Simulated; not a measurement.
The cost of calculations on BSn15O32

The system is a supercell of composition BSn15O32. A run at the HSE06 level (48 atoms, 1×1×1 shifted k mesh) took 50 s, on one NVIDIA H100 GPU and 4 threads of an AMD EPYC 7R13 (Zen 3). Every run below took under a minute.

Cell: 48 atoms, edges of 9.538, 9.538 and 6.424 Å, angles of 90°, 12.18 Å³ per atom. Single points with forces, populations and analysis of states, computed with an electronic-structure code. Settings: a 1×1×1 shifted k mesh; spin-polarised; symmetry off. Each one ran with one NVIDIA H100 GPU and 4 threads of an AMD EPYC 7R13 (Zen 3).

Method  Basis        Gap (eV)  Largest force (eV/Å)  Net moment (μB)  Wall time
r²SCAN  PAW, 500 eV  0.25      0.376                 1.00             12 s
HSE06   PAW, 420 eV  0.95      1.200                 1.00             50 s

No ratio is drawn from the two times, since the runs differ in settings. At one k point in this cell, the results of HSE06 may be off.

The HSE06 run was launched with:
    dft run in.yaml --threads 4 --pin off --max-ram 61750MiB --runs-dir r --events-out ev --progress --plain --backend cuda --devices 0, --max-vram 37GiB

Times are wall-clock times, each measured once on a shared host, where other jobs can slow it. Other jobs may have used the GPU too. The times of the program are those of a development build of December 2026. With spin, its times can include a search for a lower state. Gaps lie between the cell's highest filled and lowest empty level on the k mesh. The 1×1×1 mesh is coarse, and a denser one would cost more. Results belong to these settings; their convergence is not shown here.
